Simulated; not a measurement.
# Li3H5: results and run times by method

Li3H5 has 8 atoms, and is taken here as neutral and with spin multiplicity 3, which need not be its ground state. A run at the PBE0-D4/def2-TZVP level (72 basis functions) took 1.9 s, on 4 threads of an Intel Xeon at 2.5 GHz.

Neighbour distances: Li–H 1.62 to 1.81 Å, H–H 0.75 Å. No bond of normal length joins Li3H3 and H2, which come within 2.07 Å. Single points, run with an electronic-structure code. Settings: def2-TZVP (72 functions); unrestricted; no search from other starts. Hardware for each run: 4 threads of an Intel Xeon at 2.5 GHz.
- PBE-D4 (started from an earlier run): 1.4 s; energy −25.33132 hartree
- r²SCAN-D4 (started from an earlier run): 2.5 s; energy −25.39167 hartree
- PBE0-D4: 1.9 s; energy −25.34238 hartree

No ratio to PBE-D4 is drawn for r²SCAN-D4 or PBE0-D4, because of different settings or a start from an earlier run.

The PBE0-D4 run was launched with `dft run in.yaml --threads 4 --pin off --events-out ev --progress --plain --max-ram 3916MiB`.

Each time is the wall time of a single run on a host shared with other jobs, which makes it rough. The program was a development build of December 2026, and later builds may differ in speed. The results hold for the settings shown, and need not be converged.
